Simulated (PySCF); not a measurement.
# Timings for C8H5NO: revPBE, PBE0 and more

C8H5NO (SMILES N#Cc1cccc(C=O)c1) has 15 atoms, and is taken here as neutral and with spin multiplicity 1. An NMR calculation at the PBE0/pcSseg-1 level (195 basis functions) finished in 36 s in PySCF, on 1 thread of an Arm Neoverse V1.

Neighbour distances: C–O 1.20 Å, C–N 1.15 Å, C–C 1.38 to 1.47 Å, C–H 1.08 to 1.11 Å. NMR calculations, run with PySCF 2.14.0 (with in-house routines). Settings: density fitting. Each one ran with 1 thread of an Arm Neoverse V1.

| Method | Basis | Mean C shielding (ppm) | Mean H shielding (ppm) | HOMO–LUMO gap (eV) | Wall time | Notes |
| --- | --- | --- | --- | --- | --- | --- |
| revPBE | def2-SVP (165 functions) | 61.6 | 23.55 | 2.97 | 36 s |  |
| PBE0 | pcSseg-1 (195 functions) | 44.4 | 23.07 | 5.55 | 36 s | also field gradients and fields on a grid |
| ωB97X | MINI (55 functions) | 114.5 | 20.96 | 9.69 | 7.3 s |  |

No ratio to revPBE/def2-SVP is drawn for PBE0/pcSseg-1 or ωB97X/MINI, since the runs differ in settings.

Times are wall-clock times, each measured once on a shared host, where other jobs can slow it. Results belong to these settings; their convergence is not shown here.
